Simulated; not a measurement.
# CaSiH4O: results and run times by method

CaSiH4O (SMILES [SiH3][O][CaH]) has 7 atoms, and is taken here as neutral and with spin multiplicity 3, which need not be its ground state. A run at the PBE0/def2-TZVPD level (155 basis functions) finished in 7.8 s, on 2 threads of an Arm Neoverse V1.

Neighbour distances: Ca–O 2.04 Å, Si–O 1.64 Å, Ca–H 2.04 Å, Si–H 1.50 Å. Single point, computed with an electronic-structure code. Settings: def2-TZVPD (155 functions); unrestricted. PBE0 took 7.8 s on 2 threads of an Arm Neoverse V1. Result: energy −1044.30885 hartree.

Neighbour distances: Ca–O 2.04 Å, Si–O 1.64 Å, Ca–H 2.04 Å, Si–H 1.50 Å. Single point, computed with an electronic-structure code. Settings: def2-SVP (76 functions); unrestricted; no search from other starts. r²SCAN-D4 took 2.9 s on 2 threads of an Arm Neoverse V1. Result: energy −1044.31553 hartree.

The PBE0/def2-TZVPD run was launched with `dft run input.yaml --threads 2 --pin off --max-ram 4350MiB --events-out events.jsonl --progress --plain --runs-dir runs`.

Each time is the wall time of a single run on a shared host, where other jobs can slow it. The times of the program are those of a development build of December 2026. Unless noted, its times include a search for a lower state from other starts. Results belong to these settings; their convergence is not shown here.
